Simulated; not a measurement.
Ag2Se: results and run times by method

Ag2Se has 3 atoms, and is taken here with a charge of −1 and with spin multiplicity 2. A run at the CCSD(T)/def2-SVPD level (109 basis functions) finished in 23 s, on 4 threads of an Arm Neoverse V2, building on an earlier run. Every run below took under a minute.

Neighbour distances: Ag–Ag 2.73 Å, Ag–Se 2.50 Å. Single points, run with an electronic-structure code. Settings: unrestricted; no search from other starts. Each run used 4 threads of an Arm Neoverse V2.

Method     Basis                       Energy (hartree)  Correlation energy (hartree)  Wall time  Notes
PBE-D4     def2-TZVPD (137 functions)  −2695.32367       –                             2.4 s      core potential; started from an earlier run
r²SCAN-D4  def2-TZVPD (137 functions)  −2695.73757       –                             5.5 s      core potential; started from an earlier run; also forces
HF         STO-3G (72 functions)       −12666.72298      –                             10 s
B3LYP-D4   def2-TZVPD (137 functions)  −2695.79528       –                             3.7 s      core potential; started from an earlier run
HSE06-D4   def2-TZVPD (137 functions)  −2695.35320       –                             3.9 s      core potential; started from an earlier run
PBE0-D4    def2-TZVPD (137 functions)  −2695.35117       –                             4.1 s      core potential; started from an earlier run
PBE-QIDH   def2-TZVPD (137 functions)  −2694.77259       –                             7.5 s      9 frozen orbitals; core potential; started from an earlier run
MP2        def2-TZVPD (137 functions)  −2693.40148       −1.25304                      2.5 s      9 frozen orbitals; core potential; started from an earlier run
RPA@PBE    def2-TZVPD (137 functions)  −2693.75988       −1.68583                      4.1 s      9 frozen orbitals; core potential; started from an earlier run
CCSD(T)    def2-SVPD (109 functions)   −2692.75016       −0.96148                      23 s       9 frozen orbitals; core potential; started from an earlier run

No ratio to PBE-D4/def2-TZVPD is drawn for the higher levels, because of different settings or a start from an earlier run. The highest filled level lies above zero in at least one run, where the extra charge is then held only by the finite basis. ⟨S²⟩ of the unrestricted determinant reaches 2.08, against 0.75 for a pure spin state.

The CCSD(T)/def2-SVPD run was launched with:
    dft run in.yaml --threads 4 --pin off --events-out ev --progress --plain --max-ram 3916MiB

Each time is the wall time of a single run on a shared host, where other jobs can slow it. The times of the program are those of a development build of December 2026. The results hold for the settings shown, and need not be converged.
